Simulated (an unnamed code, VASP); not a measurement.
Ba8Zr8O23: results and run times by method

The system is a supercell of composition Ba8Zr8O23 with a charge of +1 per cell. A relaxation of the atoms at the HSE06 level (39 atoms, 1×1×1 shifted k mesh) needed 35 s in the unnamed code, on one NVIDIA GB300 GPU and 8 threads of an Arm Neoverse V2.

Starting cell: 39 atoms, edges of 8.362 Å, angles of 90°, 14.99 Å³ per atom. Relaxation of the atoms, computed with the unnamed code. Further output: populations and analysis of states. Settings: plane waves to 420 eV with PAW; a 1×1×1 shifted k mesh; spin-polarised; symmetry off. HSE06 took 35 s on one NVIDIA GB300 GPU and 8 threads of an Arm Neoverse V2. Result: gap 2.16 eV, net moment 1.00 μB.

Another structure of this composition: 39 atoms, edges of 8.340, 8.340 and 8.380 Å, angles of 90°, 14.95 Å³ per atom. Single point with forces, stress, populations and fields on a grid, run with VASP 6.6.1. Settings: plane waves to 520 eV with PAW (Ba_sv, O, Zr_sv); a 1×1×1 k mesh; spin-polarised; total moment held; PBEsol. Result: largest force 2.361 eV/Å, net moment 1.00 μB.

The forces show that the atoms are well away from equilibrium.

The HSE06 run was launched with:
    dft run in.yaml --threads 8 --pin off --max-ram 118750MiB --runs-dir r --events-out ev --progress --plain --backend cuda --devices 0,

Each time is the wall time of a single run on a host shared with other jobs, which makes it rough. Other jobs may have used the GPU too. The unnamed code was a development build of December 2026, and later builds may differ in speed. With spin, its times can include a search for a lower state. Gaps lie between the cell's highest filled and lowest empty level on the k mesh. The 1×1×1 mesh is coarse, and a denser one would cost more. Results belong to these settings; their convergence is not shown here.
